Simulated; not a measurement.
# The cost of calculations on CFGaLiO

CFGaLiO has 5 atoms, and is taken here as neutral and with spin multiplicity 2. A run at the r²SCAN-D4/def2-SVP level (83 basis functions) needed 3.3 s, on 2 threads of an Arm Neoverse V1.

Neighbour distances include: Ga–F 1.83 Å, Ga–C 2.47 Å, Li–Ga 2.74 Å, C–O 1.18 Å. Single points, run with an electronic-structure code. Settings: unrestricted. Each run used 2 threads of an Arm Neoverse V1.
- r²SCAN-D4 (def2-SVP, 83 functions; no search from other starts): 3.3 s; energy −2145.02092 hartree
- HF (STO-3G, 38 functions): 5.4 s; energy −2117.54500 hartree

No cost ratio is given, since the runs differ in settings. ⟨S²⟩ of the unrestricted determinant reaches 1.87, against 0.75 for a pure spin state.

The r²SCAN-D4/def2-SVP run was launched with `dft run input.yaml --threads 2 --pin off --max-ram 4350MiB --events-out events.jsonl --progress --plain --runs-dir runs`.

Times are wall-clock times, each measured once on a host shared with other jobs, which makes it rough. The times of the program are those of a development build of December 2026. Unless noted, its times include a search for a lower state from other starts. Results belong to these settings; their convergence is not shown here.
